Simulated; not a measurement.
# How long does CCSD(T) take for AlNH3?

AlNH3 (SMILES [AlH].[NH2-]) has 5 atoms, and is taken here with a charge of −1 and with spin multiplicity 1. A run at the CCSD(T)/cc-pVTZ level (106 basis functions) took 7.5 s, on 1 thread of an Intel Xeon at 2.7 GHz.

Neighbour distances: Al–H 1.61 Å, N–H 1.03 Å. No bond of normal length joins NH2 and AlH, which come within 3.38 Å. Single points, computed with an electronic-structure code. Settings: cc-pVTZ (106 functions). Each one ran with 1 thread of an Intel Xeon at 2.7 GHz.

| Method | Energy (hartree) | Correlation energy (hartree) | Wall time | Notes |
| --- | --- | --- | --- | --- |
| PBE | −298.71079 | – | 1.6 s |  |
| revPBE-D3(BJ) | −298.85789 | – | 1.9 s |  |
| HF | −298.00935 | – | 0.71 s |  |
| B3LYP | −298.94454 | – | 1.2 s |  |
| HSE06-D4 | −298.71813 | – | 1.7 s |  |
| ωB97M-V | −298.86255 | – | 4.5 s |  |
| B2PLYP | −298.74669 | – | 2.3 s | 6 frozen orbitals |
| MP2 | −298.32126 | −0.31191 | 1.5 s | 6 frozen orbitals |
| RPA@PBE | −298.54763 | −0.57920 | 5.4 s | 6 frozen orbitals |
| CCSD(T) | −298.36053 | −0.35118 | 7.5 s | 6 frozen orbitals |

On like hardware and at like settings, B2PLYP took about 1.9 times as long as B3LYP. No ratio to B3LYP is drawn for MP2, RPA@PBE or CCSD(T), because of different settings or searches for a lower state. MP2 gives 89 % of the correlation energy of CCSD(T).

The CCSD(T) run was launched with `dft run input.yaml --threads 1 --pin off --max-ram 2610MiB --events-out events.jsonl --progress --plain --runs-dir runs`.

Each time is the wall time of a single run on a shared host, where other jobs can slow it. The program was a development build of December 2026, and later builds may differ in speed. Unless noted, its times include a search for a lower state from other starts. Results belong to these settings; their convergence is not shown here.
